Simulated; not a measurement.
What PBE and CCSD(T) cost for Al2Sb2

Al2Sb2 has 4 atoms, and is taken here with a charge of +1 and with spin multiplicity 2. A run at the CCSD(T)/def2-TZVP level (174 basis functions) finished in 4.1 min, on 4 threads of an Arm Neoverse V2, building on an earlier run. Every run below took under five minutes.

Neighbour distances: Sb–Sb 3.08 Å, Al–Sb 2.73 to 2.79 Å, Al–Al 2.80 Å. Single points, run with an electronic-structure code. Settings: def2-TZVP (174 functions); unrestricted; no search from other starts; core potential; started from an earlier run. Each run used 4 threads of an Arm Neoverse V2.

Method     Energy (hartree)  Correlation energy (hartree)  Wall time  Notes
PBE-D4     −964.88393        –                             13 s       also forces
B97M-V     −965.00889        –                             44 s
r²SCAN-D4  −965.27912        –                             23 s
B3LYP-D4   −965.34384        –                             14 s
PBE0-D4    −964.93726        –                             15 s
CCSD(T)    −962.93815        −0.78331                      4.1 min    18 frozen orbitals

No ratio to PBE-D4 is drawn for the higher levels, since the runs differ in settings. ⟨S²⟩ of the unrestricted determinant reaches 1.85, against 0.75 for a pure spin state.

The CCSD(T) run was launched with:
    dft run in.yaml --threads 4 --pin off --events-out ev --progress --plain --max-ram 4787MiB

Each time is the wall time of a single run on a shared host, where other jobs can slow it. The program was a development build of December 2026, and later builds may differ in speed. The results hold for the settings shown, and need not be converged.
